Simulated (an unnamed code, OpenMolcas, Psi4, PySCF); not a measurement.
The cost of calculations on C4H6

C4H6 has 10 atoms, and is taken here with a charge of +1 and with spin multiplicity 2. A run at the CCSD(T)/cc-pVDZ level (86 basis functions) finished in 73 s in the unnamed code, on 1 thread of an Arm Neoverse V2.

Neighbour distances: C–C 1.20 to 1.53 Å, C–H 1.06 to 1.10 Å. Single points, run with the unnamed code. Settings: cc-pVDZ (86 functions); unrestricted. Each run used 1 thread of an Arm Neoverse V2.

Method   Energy (hartree)  Correlation energy (hartree)  Wall time  Notes
PBE      −155.38606        –                             15 s
SVWN5    −154.11230        –                             6.0 s
r²SCAN   −155.50551        –                             57 s
HF       −154.58504        –                             8.1 s
B3LYP    −155.60543        –                             23 s
PBE0     −155.40722        –                             20 s
ωB97M-V  −155.51409        –                             4.1 min
B2PLYP   −155.41812        –                             31 s       4 frozen orbitals
MP2      −155.06829        −0.48325                      11 s       4 frozen orbitals
RPA@PBE  −155.38493        −0.85401                      28 s       4 frozen orbitals
CCSD(T)  −155.13864        −0.55360                      73 s       4 frozen orbitals

No ratio to PBE is drawn for the higher levels, because of different settings or searches for a lower state. MP2 gives 87 % of the correlation energy of CCSD(T).

The geometry is the same as above. Single points, computed with Psi4 1.11. Settings: cc-pVDZ (86 functions); unrestricted.

Method      Energy (hartree)  Correlation energy (hartree)  Hardware                                               Notes
SVWN5       −154.11230        –                             1 thread, Intel Xeon Platinum 8488C (Sapphire Rapids)
r²SCAN      −155.50551        –                             1 thread, Intel Xeon Platinum 8488C (Sapphire Rapids)
HF          −154.58504        –                             1 thread, Intel Xeon Platinum 8488C (Sapphire Rapids)
ωB97M-V     −155.51409        –                             1 thread, Intel Xeon Platinum 8488C (Sapphire Rapids)
DSD-PBEP86  −155.24145        –                             1 thread, Intel Xeon 6975P-C (Granite Rapids)          4 frozen orbitals; density fitting for correlation
MP2         −155.06829        −0.48325                      1 thread, Intel Xeon Platinum 8488C (Sapphire Rapids)  4 frozen orbitals
MP3         −155.11313        −0.52809                      1 thread, Intel Xeon 6975P-C (Granite Rapids)          4 frozen orbitals
CCSD(T)     −155.13864        −0.55360                      1 thread, Intel Xeon 6975P-C (Granite Rapids)          4 frozen orbitals

MP2 gives 87 % of the correlation energy of CCSD(T).

The geometry is the same as above. Single points, run with PySCF 2.14.0. Settings: cc-pVDZ (86 functions); unrestricted.

Method   Energy (hartree)  Correlation energy (hartree)  Hardware                   Notes
PBE      −155.38606        –                             1 thread, Arm Neoverse V2
r²SCAN   −155.50550        –                             1 thread, Arm Neoverse V2
B3LYP    −155.60543        –                             1 thread, Arm Neoverse V2
B2PLYP   −155.41812        –                             1 thread, Arm Neoverse V1  4 frozen orbitals
CCSD(T)  −155.13864        −0.55360                      1 thread, Arm Neoverse V2  4 frozen orbitals

The geometry is the same as above. Single points, computed with OpenMolcas 26.06. Settings: cc-pVDZ (86 functions). Each one ran with 1 thread of an Arm Neoverse V1.

Method   Energy (hartree)  Notes
PBE      −155.38606        unrestricted
r²SCAN   −155.50550        unrestricted
HF       −154.58504        unrestricted
B3LYP    −155.60543        unrestricted
CCSD(T)  −155.13863        4 frozen orbitals; restricted open-shell

The CCSD(T) (unnamed code) run was launched with:
    dft run job.yaml --threads 1 --pin off --max-ram 3480MiB --events-out events.jsonl --progress --plain --runs-dir runs

Times are wall-clock times, each measured once on a shared host, where other jobs can slow it. The unnamed code was a development build of December 2026, and later builds may differ in speed. Unless noted, its times include a search for a lower state from other starts. The results hold for the settings shown, and need not be converged.
